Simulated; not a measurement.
# IrPt3 at 3 levels of theory: results, times and hardware

IrPt3 has 4 atoms, and is taken here as neutral and with spin multiplicity 2. A run at the PBE0-D4/def2-TZVPD level (172 basis functions) needed 9.5 s, on 4 threads of an AMD EPYC 9R45 (Zen 5), building on an earlier run.

Neighbour distances: Pt–Pt 2.50 Å, Ir–Pt 2.33 to 2.48 Å. Single points, run with an electronic-structure code. Settings: def2-TZVPD (172 functions); unrestricted; no search from other starts; core potential; started from an earlier run. Each run used 4 threads of an AMD EPYC 9R45 (Zen 5).
- PBE-D4: 13 s; energy −462.59827 hartree
- r²SCAN-D4: 19 s; energy −462.58483 hartree
- PBE0-D4: 9.5 s; energy −462.31176 hartree

No ratio to PBE-D4 is drawn for r²SCAN-D4 or PBE0-D4, because of a start from an earlier run. ⟨S²⟩ of the unrestricted determinant reaches 1.69, against 0.75 for a pure spin state.

The PBE0-D4 run was launched with `dft run in.yaml --threads 4 --pin off --events-out ev --progress --plain --max-ram 3916MiB`.

Times are wall-clock times, each measured once on a host shared with other jobs, which makes it rough. The program was a development build of December 2026, and later builds may differ in speed. The results hold for the settings shown, and need not be converged.
